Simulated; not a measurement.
# AlPNH at 11 levels of theory: results, times and hardware

AlPNH has 4 atoms, and is taken here as neutral and with spin multiplicity 3, which need not be its ground state. A run at the CCSDT(Q)/cc-pVDZ level (55 basis functions) finished in 94 s, on 1 thread of an Arm Neoverse V2.

Neighbour distances: Al–P 2.26 Å, Al–N 1.63 Å, N–H 1.00 Å. Single points, run with an electronic-structure code. Settings: unrestricted. Hardware for each run: 1 thread of an Arm Neoverse V2.

| Method | Basis | Energy (hartree) | Correlation energy (hartree) | Dipole (D) | Wall time | Notes |
| --- | --- | --- | --- | --- | --- | --- |
| PBE | cc-pVDZ (55 functions) | −638.69448 | – | – | 7.0 s |  |
| r²SCAN | cc-pVDZ (55 functions) | −638.96857 | – | 0.17 | 15 s | also forces |
| HF | cc-pVDZ (55 functions) | −637.62131 | – | – | 3.3 s |  |
| B3LYP | cc-pVDZ (55 functions) | −639.08402 | – | – | 2.3 s |  |
| PBE0 | cc-pVDZ (55 functions) | −638.73847 | – | 0.84 | 3.0 s | also forces |
| r²SCAN0 | cc-pVDZ (55 functions) | −638.94551 | – | – | 7.0 s |  |
| PBE-QIDH | cc-pVDZ (55 functions) | −638.52401 | – | – | 4.0 s | 11 frozen orbitals |
| RPA@PBE | cc-pVDZ (55 functions) | −638.11394 | −0.54037 | – | 8.0 s | 11 frozen orbitals |
| CCSD(T) | def2-mTZVP (66 functions) | −637.98087 | −0.34018 | – | 2.2 s | 11 frozen orbitals; no search from other starts |
| CCSDT(Q) | cc-pVDZ (55 functions) | −637.97372 | −0.35240 | – | 94 s | 11 frozen orbitals |
| CCSDTQ | STO-3G (24 functions) | −630.26161 | −0.14952 | – | 57 s | 11 frozen orbitals |

No ratio to PBE/cc-pVDZ is drawn for the higher levels, because of different settings or searches for a lower state. ⟨S²⟩ of the unrestricted determinant reaches 2.38, against 2.00 for a pure spin state. The T1 diagnostic reaches 0.073, so coupled cluster is less dependable here than usual.

The CCSDT(Q)/cc-pVDZ run was launched with `dft run in.yaml --threads 1 --pin off --events-out ev --progress --plain --max-ram 2393MiB`.

Times are wall-clock times, each measured once on a shared host, where other jobs can slow it. The times of the program are those of a development build of December 2026. Unless noted, its times include a search for a lower state from other starts. The results hold for the settings shown, and need not be converged.
